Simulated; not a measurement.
# The cost of calculations on C2H4AuNS

C2H4AuNS has 9 atoms, and is taken here with a charge of +1 and with spin multiplicity 2. A run at the PBE0-D4/def2-TZVP level (194 basis functions) needed 3.5 s, on 4 threads of an Intel Xeon Platinum 8581C (Emerald Rapids), building on an earlier run. Every run below took under ten seconds.

Neighbour distances include: Au–S 2.27 Å, Au–N 2.01 Å, C–N 1.17 Å, C–C 1.45 Å. Single points, computed with an electronic-structure code. Settings: def2-TZVP (194 functions); unrestricted; no search from other starts; core potential; started from an earlier run. Hardware for each run: 4 threads of an Intel Xeon Platinum 8581C (Emerald Rapids).
- PBE-D4: 2.0 s; energy −666.83747 hartree
- r²SCAN-D4: 3.6 s; energy −667.08165 hartree
- PBE0-D4: 3.5 s; energy −666.82351 hartree

No ratio to PBE-D4 is drawn for r²SCAN-D4 or PBE0-D4, because of a start from an earlier run.

The PBE0-D4 run was launched with `dft run in.yaml --threads 4 --pin off --events-out ev --progress --plain --max-ram 3916MiB`.

Times are wall-clock times, each measured once on a shared host, where other jobs can slow it. The times of the program are those of a development build of December 2026. Results belong to these settings; their convergence is not shown here.
